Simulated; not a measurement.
# SrIr: results and run times by method

The system is a crystal of composition SrIr. A run at the r²SCAN level (2 atoms, 10×10×10 k mesh) took 4.0 s, on 2 threads of an Arm Neoverse V2. Every run below took under ten seconds.

Cell: 2 atoms, space group Pm-3m, edges of 3.603 Å, angles of 90°, 23.39 Å³ per atom. Single points with forces, stress and populations, computed with an electronic-structure code. Settings: a 10×10×10 k mesh; no spin polarisation. Hardware for each run: 2 threads of an Arm Neoverse V2.

| Method | Basis | Gap (eV) | Pressure (GPa) | Wall time | Notes |
| --- | --- | --- | --- | --- | --- |
| LDA | PAW, 420 eV | none | −6.6 | 1.5 s |  |
| PBEsol | PAW, 420 eV | none | −4.1 | 1.5 s |  |
| r²SCAN | PAW, 500 eV | none | −1.3 | 4.0 s | also fields on a grid |

No ratio to LDA is drawn for r²SCAN, since the runs differ in settings.

The r²SCAN run was launched with `dft run input.yaml --threads 2 --pin off --max-ram 2662MiB --backend cpu --events-out ev --progress --plain --runs-dir out`.

Times are wall-clock times, each measured once on a host shared with other jobs, which makes it rough. The program was a development build of December 2026, and later builds may differ in speed. Results belong to these settings; their convergence is not shown here.
